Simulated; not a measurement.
Timings for PdO: PBE, CCSDT(Q) and more

PdO has 2 atoms, and is taken here with a charge of +1 and with spin multiplicity 4, which need not be its ground state. A run at the CCSDT(Q)/def2-TZVPP level (87 basis functions) finished in 1.8 min, on one NVIDIA H100 GPU and 2 threads of an AMD EPYC 7R13 (Zen 3). Every run below took under five minutes.

Neighbour distances: Pd–O 1.83 Å. Single points, computed with an electronic-structure code. Settings: def2-TZVPP (87 functions); unrestricted; core potential.

Method    Energy (hartree)  Correlation energy (hartree)  Wall time  Hardware                                            Notes
PBE       −202.68727        –                             7.0 s      1 thread, AMD EPYC 7R13 (Zen 3)
r²SCAN    −202.74745        –                             4.5 s      1 thread, AMD EPYC 7R13 (Zen 3)
HF        −201.60711        –                             7.5 s      1 thread, AMD EPYC 7R13 (Zen 3)
B3LYP     −202.77666        –                             2.9 s      1 thread, AMD EPYC 7R13 (Zen 3)
PBE0      −202.64269        –                             2.6 s      1 thread, AMD EPYC 7R13 (Zen 3)
ωB97M-V   −202.63242        –                             23 s       1 thread, AMD EPYC 7R13 (Zen 3)
B2PLYP    −202.50058        –                             8.0 s      1 thread, AMD EPYC 7R13 (Zen 3)                     5 frozen orbitals
RPA@PBE   −202.31624        −0.81676                      11 s       1 thread, AMD EPYC 7R13 (Zen 3)                     5 frozen orbitals
CCSD(T)   −202.11061        −0.50350                      25 s       1 × NVIDIA H100 + 2 threads, AMD EPYC 7R13 (Zen 3)  5 frozen orbitals
CCSDT(Q)  −202.11709        −0.50997                      1.8 min    1 × NVIDIA H100 + 2 threads, AMD EPYC 7R13 (Zen 3)  5 frozen orbitals

No ratio to PBE is drawn for the higher levels, because of different hardware or searches for a lower state. CCSDT(Q) lies 6.48 millihartree below CCSD(T). The T1 diagnostic reaches 0.087, so coupled cluster is less dependable here than usual.

The CCSDT(Q) run was launched with:
    dft run in.yaml --threads 2 --pin off --events-out ev --progress --plain --max-ram 24576MiB --backend cuda --devices 0, --max-vram 18GiB

Times are wall-clock times, each measured once on a shared host, where other jobs can slow it. Other jobs may have used the GPU too. The program was a development build of December 2026, and later builds may differ in speed. Unless noted, its times include a search for a lower state from other starts. The results hold for the settings shown, and need not be converged.
